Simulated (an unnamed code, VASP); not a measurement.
# Si6 at 2 levels of theory: results, times and hardware

The system is a slab of composition Si6. A relaxation of the atoms at the r²SCAN level (6 atoms, 8×8×1 k mesh) finished in 56 s in the unnamed code, on 2 threads of an Intel Xeon Platinum 8488C (Sapphire Rapids).

Starting cell: 6 atoms, edges of 3.849, 3.849 and 20.805 Å, angles of 90°. Relaxation of the atoms, computed with the unnamed code. Settings: plane waves to 500 eV with PAW (an earlier set); an 8×8×1 k mesh; no spin polarisation. r²SCAN took 56 s on 2 threads of an Intel Xeon Platinum 8488C (Sapphire Rapids). Result: no gap.

Another structure of this composition, at the start: 6 atoms, edges of 3.868, 3.868 and 20.837 Å, angles of 90°. Relaxation of the atoms, run with VASP 6.6.1. Settings: plane waves to 450 eV with PAW (Si); an 8×8×1 k mesh; no spin polarisation; PBE. Result: no gap.

The r²SCAN run was launched with `dft run input.yaml --threads 2 --pin off --max-ram 5120MiB --backend cpu --events-out ev --progress --plain --runs-dir out`.

Each time is the wall time of a single run on a shared host, where other jobs can slow it. The unnamed code was a development build of December 2026, and later builds may differ in speed. The results hold for the settings shown, and need not be converged.
